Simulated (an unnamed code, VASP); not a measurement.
# What PBE and HSE06 cost for Si11AsN15

The system is a supercell of composition Si11AsN15 with a charge of −1 per cell. A run at the HSE06 level (27 atoms, 1×1×1 shifted k mesh) finished in 45 s in the unnamed code, on 8 threads of an Arm Neoverse N1, building on an earlier run.

Cell: 27 atoms, edges of 7.663, 7.663 and 5.852 Å, angles of 90°, 90° and 120°, 11.02 Å³ per atom. Single points with forces, computed with the unnamed code. Settings: a 1×1×1 shifted k mesh; spin-polarised; total moment held. Hardware for each run: 8 threads of an Arm Neoverse N1.
- PBE (plane waves to 550 eV with PAW (an earlier set)): 6.2 s; gap 0.68 eV, largest force 0.013 eV/Å, net moment 1.00 μB
- r²SCAN (plane waves to 500 eV with PAW (an earlier set)): 11 s; gap 1.19 eV, largest force 0.420 eV/Å, net moment 1.00 μB
- HSE06 (plane waves to 420 eV with PAW (an earlier set); started from an earlier run; also populations, field gradients and analysis of states): 45 s; gap 1.67 eV, largest force 0.683 eV/Å, net moment 1.00 μB

No ratio to PBE is drawn for r²SCAN or HSE06, since the runs differ in settings. At one k point in this cell, the results of HSE06 may be off.

The cell is the same as above. Single points with forces, stress and populations, run with VASP 6.6.1. Settings: spin-polarised; total moment held.
- PBE (plane waves to 520 eV with PAW (As, N, Si); 1×1×1 mesh): largest force 1.121 eV/Å, net moment 1.00 μB
- r²SCAN (plane waves to 580 eV with PAW (As, N, Si); 1×1×1 shifted mesh; symmetry off): largest force 0.330 eV/Å, net moment 1.00 μB
- HSE06 (plane waves to 520 eV with PAW (As, N, Si); 1×1×1 shifted mesh; PRECFOCK = Fast; symmetry off; also field gradients): largest force 0.573 eV/Å, net moment 1.00 μB

The HSE06 (unnamed code) run was launched with `dft run input.yaml --threads 8 --pin off --max-ram 19783MiB --backend cpu --events-out ev --progress --plain --runs-dir out`.

Each time is the wall time of a single run on a shared host, where other jobs can slow it. The unnamed code was a development build of December 2026, and later builds may differ in speed. With spin, its times can include a search for a lower state. Gaps lie between the cell's highest filled and lowest empty level on the k mesh. The 1×1×1 mesh is coarse, and a denser one would cost more. Results belong to these settings; their convergence is not shown here.
